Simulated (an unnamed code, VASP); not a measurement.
# The cost of calculations on CaCd3F8

The system is a crystal of composition CaCd3F8. A run at the HSE06 level (12 atoms, 2×2×4 k mesh) needed 37 s in the unnamed code, on one NVIDIA H100 GPU and 2 threads of an AMD EPYC 7R13 (Zen 3).

Cell: 12 atoms, space group Cmmm, edges of 6.617, 6.617 and 3.817 Å, angles of 90°, 90° and 109.4°, 13.13 Å³ per atom. Single points with forces, stress and bands on a path, computed with the unnamed code. Settings: no spin polarisation. Each one ran with one NVIDIA H100 GPU and 2 threads of an AMD EPYC 7R13 (Zen 3).

| Method | Basis | k mesh | Gap (eV) | Pressure (GPa) | Largest force (eV/Å) | Wall time | Notes |
| --- | --- | --- | --- | --- | --- | --- | --- |
| PBE | PAW, 420 eV | 4×4×6 | 3.67 | 4.9 | 0.091 | 14 s | also fields on a grid |
| r²SCAN | PAW, 500 eV | 4×4×6 | 4.35 | 0.0 | 0.001 | 8.7 s |  |
| HSE06 | PAW, 420 eV | 2×2×4 | 5.76 | 1.7 | 0.012 | 37 s |  |
| PBE0 | PAW, 420 eV | 2×2×4 | 6.51 | 1.4 | 0.009 | 29 s |  |

No ratio to PBE is drawn for r²SCAN, HSE06 or PBE0, since the runs differ in settings.

Starting cell: 12 atoms, space group Cmmm, edges of 6.725, 6.725 and 3.880 Å, angles of 90°, 90° and 109.4°, 13.79 Å³ per atom. Relaxations of cell and atoms, run with VASP 6.6.1. Settings: a 4×4×6 k mesh; no spin polarisation. Hardware for each run: 1 MPI rank on an AMD EPYC (Zen 5).

| Method | Basis | Relaxed volume (Å³/atom) | Gap (eV) |
| --- | --- | --- | --- |
| PBEsol | PAW (Ca_sv, Cd, F), 600 eV | 13.14 | 3.48 |
| r²SCAN | PAW (Ca_sv, Cd, F), 660 eV | 13.21 | 4.29 |

Each step of the r²SCAN (VASP) run was launched with `mpirun -np 1 vasp_std > vasp.out`.

Times are wall-clock times, each measured once on a shared host, where other jobs can slow it. Other jobs may have used the GPU too. The times of the unnamed code are those of a development build of December 2026. Gaps are read on the k mesh, which can miss the band edges. Results belong to these settings; their convergence is not shown here.
